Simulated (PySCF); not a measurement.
# C2H4OP2 at 2 levels of theory: results, times and hardware

C2H4OP2 (SMILES [H]P=PC(C)=O) has 9 atoms, and is taken here as neutral and with spin multiplicity 1. A TDDFT calculation at the B3LYP/def2-SVPD level (143 basis functions) finished in 9.3 s in PySCF, on 1 thread of an Intel Xeon Platinum 8488C (Sapphire Rapids). Every run below took under ten seconds.

Neighbour distances include: P–P 2.02 Å, C–P 1.86 Å, C–O 1.20 Å, C–C 1.50 Å. NMR calculation with field gradients and a triplet excitation, computed with PySCF 2.14.0 (with in-house routines). Settings: pcSseg-1 (119 functions); density fitting. PBE0 took 8.0 s on 1 thread of an Arm Neoverse V2. Result: mean C shielding 53.7 ppm, mean H shielding 27.08 ppm, HOMO–LUMO gap 3.95 eV.

Another geometry was used too. Neighbour distances include: P–P 1.94 Å, C–P 1.95 Å, C–O 1.22 Å, C–C 1.46 Å. TDDFT calculation with polarisability, computed with PySCF 2.14.0 (with in-house routines). Settings: def2-SVPD (143 functions); density fitting. B3LYP (5 singlets and 2 triplets) took 9.3 s on 1 thread of an Intel Xeon Platinum 8488C (Sapphire Rapids). Result: lowest singlet excitation 2.58 eV, HOMO–LUMO gap 3.74 eV.

Times are wall-clock times, each measured once on a host shared with other jobs, which makes it rough. Results belong to these settings; their convergence is not shown here.
